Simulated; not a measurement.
How long does CCSD(T) take for CH3Cl3SSiZn?

CH3Cl3SSiZn (SMILES [CH3][Zn][S][Si](Cl)(Cl)Cl) has 10 atoms, and is taken here as neutral and with spin multiplicity 1. A run at the CCSD(T)/def2-TZVPP level (347 basis functions) needed 7.5 s, on one NVIDIA H100 GPU and 2 threads of an AMD EPYC 7R13 (Zen 3). Every run below took under ten seconds.

Neighbour distances include: Zn–S 2.22 Å, Zn–C 1.93 Å, Si–Cl 2.03 to 2.08 Å, Si–S 2.07 Å. Single points, computed with an electronic-structure code. Hardware for each run: one NVIDIA H100 GPU and 2 threads of an AMD EPYC 7R13 (Zen 3).

Method     Basis                       Energy (hartree)  Correlation energy (hartree)  HOMO–LUMO gap (eV)  Dipole (D)  Wall time  Notes
LDA        def2-TZVPP (347 functions)  −3877.67812       –                             5.01                –           2.0 s
BLYP-D4    def2-TZVPP (347 functions)  −3887.98448       –                             5.00                –           2.9 s
B97M-V     def2-TZVPP (347 functions)  −3887.03172       –                             5.70                –           2.7 s
r²SCAN-D4  def2-TZVPP (347 functions)  −3887.74337       –                             5.75                2.17        2.8 s      also forces
BHLYP-D4   def2-TZVPP (347 functions)  −3887.86313       –                             8.98                –           2.2 s
HSE06-D4   def2-TZVPP (347 functions)  −3886.87808       –                             6.41                –           2.4 s
PBE0-D4    def2-TZVPP (347 functions)  −3886.91934       –                             7.18                –           2.0 s
B2PLYP     def2-TZVPP (347 functions)  −3886.95988       –                             –                   –           2.6 s      35 frozen orbitals
MP2        def2-QZVPP (597 functions)  −3884.46760       −1.67474                      –                   –           4.4 s      35 frozen orbitals
RPA@PBE    def2-TZVPP (347 functions)  −3884.90615       −2.32739                      –                   –           4.6 s      35 frozen orbitals
CCSD(T)    def2-TZVPP (347 functions)  −3884.31801       −1.62665                      –                   –           7.5 s      35 frozen orbitals

No ratio to LDA/def2-TZVPP is drawn for the higher levels, because of different settings or a GPU on a shared host.

The CCSD(T)/def2-TZVPP run was launched with:
    dft run in.yaml --threads 2 --pin off --events-out ev --progress --plain --max-ram 20480MiB --backend cuda --devices 0, --max-vram 18GiB

Times are wall-clock times, each measured once on a shared host, where other jobs can slow it. Other jobs may have used the GPU too. The times of the program are those of a development build of December 2026. Unless noted, its times include a search for a lower state from other starts. Results belong to these settings; their convergence is not shown here.
